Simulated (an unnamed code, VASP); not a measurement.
What PBE and r²SCAN cost for MnC

The system is a crystal of composition MnC. A run at the r²SCAN level (2 atoms, 18×18×18 k mesh) finished in 5.3 min in VASP, with 1 MPI rank on an Intel Xeon 6975P-C (Granite Rapids).

Starting cell: 2 atoms, space group P-6m2, edges of 2.905, 2.905 and 2.850 Å, angles of 90°, 90° and 120°, 10.41 Å³ per atom. Relaxation of cell and atoms, computed with the unnamed code. Further output: populations. Settings: plane waves to 420 eV with PAW; an 8×8×7 k mesh; spin-polarised; PBE. Result: relaxed volume 7.86 Å³/atom, no gap.

Another cell: 2 atoms, space group P-6m2, edges of 2.660, 2.660 and 2.562 Å, angles of 90°, 90° and 120°, 7.85 Å³ per atom. Single point with forces, stress, populations and fields on a grid, run with VASP 6.6.1. Settings: plane waves to 660 eV with PAW (C, Mn_pv); an 18×18×18 k mesh; spin-polarised. r²SCAN took 5.3 min with 1 MPI rank on an Intel Xeon 6975P-C (Granite Rapids). Result: no gap, pressure −5.4 GPa.

The time of r²SCAN includes a first step with PBE, which took 85 s.

Each step of the r²SCAN run was launched with:
    mpirun -np 1 vasp_std > vasp.out

Times are wall-clock times, each measured once on a shared host, where other jobs can slow it. The unnamed code was a development build of December 2026. Some runs may not have reached the lowest state. The results hold for the settings shown, and need not be converged.
